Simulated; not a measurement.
# CH3LiNSi at 6 levels of theory: results, times and hardware

CH3LiNSi has 7 atoms, and is taken here as neutral and with spin multiplicity 2. A run at the CCSD(T)/def2-TZVPP level (165 basis functions) needed 94 s, on 2 threads of an Arm Neoverse V2. Every run below took under five minutes.

Neighbour distances include: Si–N 1.77 Å, Li–Si 2.38 Å, C–N 1.17 Å, Si–H 1.50 Å. No bond of normal length joins CHLiNSi and H2, which come within 2.04 Å. Single points, computed with an electronic-structure code. Settings: def2-TZVPP (165 functions); unrestricted. Each one ran with 2 threads of an Arm Neoverse V2.
- PBE-D4: 3.1 s; energy −391.35104 hartree
- r²SCAN-D4: 7.5 s; energy −391.55231 hartree
- B3LYP-D4: 4.0 s; energy −391.68179 hartree
- PBE0-D4: 4.0 s; energy −391.38343 hartree
- ωB97M-V: 15 s; energy −391.57272 hartree
- CCSD(T) (7 frozen orbitals): 94 s; energy −390.98496 hartree, correlation energy −0.55143 hartree

No ratio to PBE-D4 is drawn for the higher levels, because of different settings or searches for a lower state.

The CCSD(T) run was launched with `dft run in.yaml --threads 2 --pin off --events-out ev --progress --plain --max-ram 4352MiB`.

Times are wall-clock times, each measured once on a host shared with other jobs, which makes it rough. The times of the program are those of a development build of December 2026. Unless noted, its times include a search for a lower state from other starts. The results hold for the settings shown, and need not be converged.
